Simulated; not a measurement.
CdSiP2 at 3 levels of theory: results, times and hardware

The system is a periodic cell of composition CdSiP2. A run at the PBE0 level (64 atoms, 1×1×1 shifted k mesh) finished in 83 s, on one NVIDIA H100 GPU and 2 threads of an AMD EPYC 7R13 (Zen 3).

Cell: 64 atoms, space group I-42d, edges of 11.289, 11.289 and 10.501 Å, angles of 90°, 20.91 Å³ per atom. Single points with forces, populations and analysis of states, computed with an electronic-structure code. Settings: plane waves to 420 eV with PAW; a 1×1×1 shifted k mesh; no spin polarisation; symmetry off. Each run used one NVIDIA H100 GPU and 2 threads of an AMD EPYC 7R13 (Zen 3).

Method  Gap (eV)  Largest force (eV/Å)  Wall time
LDA     1.85      0.117                 14 s
PBE     1.98      0.192                 18 s
PBE0    3.39      0.271                 83 s

No ratio to PBE is drawn for PBE0, because of a GPU on a shared host. From PBE to PBE0 the gap goes from 1.98 to 3.39 eV.

The PBE0 run was launched with:
    dft run in.yaml --threads 2 --pin off --max-ram 30400MiB --runs-dir r --events-out ev --progress --plain --backend cuda --devices 0, --max-vram 18GiB

Times are wall-clock times, each measured once on a shared host, where other jobs can slow it. Other jobs may have used the GPU too. The times of the program are those of a development build of December 2026. Gaps are read on the k mesh, which can miss the band edges. Results belong to these settings; their convergence is not shown here.
